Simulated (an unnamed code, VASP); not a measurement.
# CsPSe3 at 2 levels of theory: results, times and hardware

The system is a crystal of composition CsPSe3. A relaxation of cell and atoms at the r²SCAN+rVV10 level (10 atoms, 4×4×4 k mesh) took 77 s in the unnamed code, on 4 threads of an Intel Xeon 6975P-C (Granite Rapids).

Starting cell: 10 atoms, space group R3m, edges of 8.323 Å, angles of 52.9°, 33.97 Å³ per atom. Relaxation of cell and atoms, computed with the unnamed code. Settings: plane waves to 500 eV with PAW; a 4×4×4 k mesh; no spin polarisation. r²SCAN+rVV10 took 77 s on 4 threads of an Intel Xeon 6975P-C (Granite Rapids). Result: relaxed volume 34.02 Å³/atom, gap 1.10 eV.

The cell is the same as at the start above. Single point with forces and stress, run with VASP 6.6.1. Settings: plane waves to 500 eV with PAW (Cs_sv, P, Se); a 4×4×4 k mesh; no spin polarisation. PBEsol result: gap 0.77 eV, pressure 0.1 GPa, largest force 0.053 eV/Å.

The r²SCAN+rVV10 run was launched with `dft run input.yaml --threads 4 --pin off --max-ram 4608MiB --backend cpu --events-out ev --progress --plain --runs-dir out`.

Each time is the wall time of a single run on a shared host, where other jobs can slow it. The times of the unnamed code are those of a development build of December 2026. Gaps are read on the k mesh, which can miss the band edges. Results belong to these settings; their convergence is not shown here.
